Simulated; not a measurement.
# How long does MP2 take for C7H17BO?

C7H17BO has 26 atoms, and is taken here as neutral and with spin multiplicity 1. A run at the MP2/def2-TZVP level (381 basis functions) finished in 18 s, on 4 threads of an Arm Neoverse V1, building on an earlier run.

Neighbour distances include: C–O 1.44 Å, B–O 1.37 Å, C–C 1.53 to 1.54 Å, B–C 1.59 Å. Single points, run with an electronic-structure code. Settings: def2-TZVP (381 functions); no search from other starts; started from an earlier run. Hardware for each run: 4 threads of an Arm Neoverse V1.
- BLYP-D4: 8.0 s; energy −377.09576 hartree, HOMO–LUMO gap 5.59 eV
- PBE-D4: 7.5 s; energy −376.75020 hartree, HOMO–LUMO gap 5.55 eV
- r²SCAN-D4: 14 s; energy −377.02745 hartree, HOMO–LUMO gap 6.19 eV
- HF: 9.0 s; energy −374.71677 hartree, HOMO–LUMO gap 14.18 eV
- PBE0-D4 (also forces): 22 s; energy −376.80855 hartree, HOMO–LUMO gap 7.88 eV, dipole 1.34 D
- MP2 (9 frozen orbitals): 18 s; energy −376.24243 hartree, correlation energy −1.52566 hartree

No ratio to PBE-D4 is drawn for r²SCAN-D4, PBE0-D4 or MP2, because of different settings or a start from an earlier run.

The MP2 run was launched with `dft run in.yaml --threads 4 --pin off --events-out ev --progress --plain --max-ram 6963MiB`.

Each time is the wall time of a single run on a host shared with other jobs, which makes it rough. The program was a development build of December 2026, and later builds may differ in speed. The results hold for the settings shown, and need not be converged.
